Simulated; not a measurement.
# Timings for C7H10Ge: PBE, CCSD(T) and more

C7H10Ge has 18 atoms, and is taken here as neutral and with spin multiplicity 1. A run at the CCSD(T)/def2-SVP level (180 basis functions) took 12 s, on one NVIDIA H100 GPU and 2 threads of an AMD EPYC 7R13 (Zen 3), building on an earlier run. Every run below took under a minute.

Neighbour distances: Ge–C 1.95 Å, C–C 1.39 to 1.40 Å, Ge–H 1.54 Å, C–H 1.09 to 1.10 Å. Single points, computed with an electronic-structure code. Settings: no search from other starts; started from an earlier run. Each run used one NVIDIA H100 GPU and 2 threads of an AMD EPYC 7R13 (Zen 3).

| Method | Basis | Energy (hartree) | Correlation energy (hartree) | HOMO–LUMO gap (eV) | Dipole (D) | Wall time | Notes |
| --- | --- | --- | --- | --- | --- | --- | --- |
| PBE-D4 | def2-TZVP (325 functions) | −2349.19441 | – | 4.86 | – | 13 s |  |
| r²SCAN-D4 | def2-TZVP (325 functions) | −2349.69484 | – | 5.21 | 0.75 | 12 s | also forces |
| HF | def2-TZVP (325 functions) | −2346.36175 | – | 12.02 | – | 11 s |  |
| CAM-B3LYP-D4 | def2-TZVP (325 functions) | −2349.83759 | – | 8.98 | – | 11 s |  |
| PBE0-D4 | def2-TZVP (325 functions) | −2349.28239 | – | 6.72 | – | 11 s |  |
| r²SCAN0-D4 | def2-TZVP (325 functions) | −2349.64906 | – | 6.93 | – | 10 s |  |
| MP2 | def2-TZVP (325 functions) | −2347.72309 | −1.36132 | – | – | 6.5 s | 16 frozen orbitals |
| RPA@PBE | def2-TZVP (325 functions) | −2348.45032 | −2.17495 | – | – | 11 s | 16 frozen orbitals |
| CCSD(T) | def2-SVP (180 functions) | −2347.07373 | −1.26526 | – | – | 12 s | 16 frozen orbitals |

No ratio to PBE-D4/def2-TZVP is drawn for the higher levels, because of different settings or a start from an earlier run.

The CCSD(T)/def2-SVP run was launched with `dft run in.yaml --threads 2 --pin off --events-out ev --progress --plain --max-ram 32768MiB --backend cuda --devices 0, --max-vram 18GiB`.

Each time is the wall time of a single run on a host shared with other jobs, which makes it rough. Other jobs may have used the GPU too. The times of the program are those of a development build of December 2026. The results hold for the settings shown, and need not be converged.
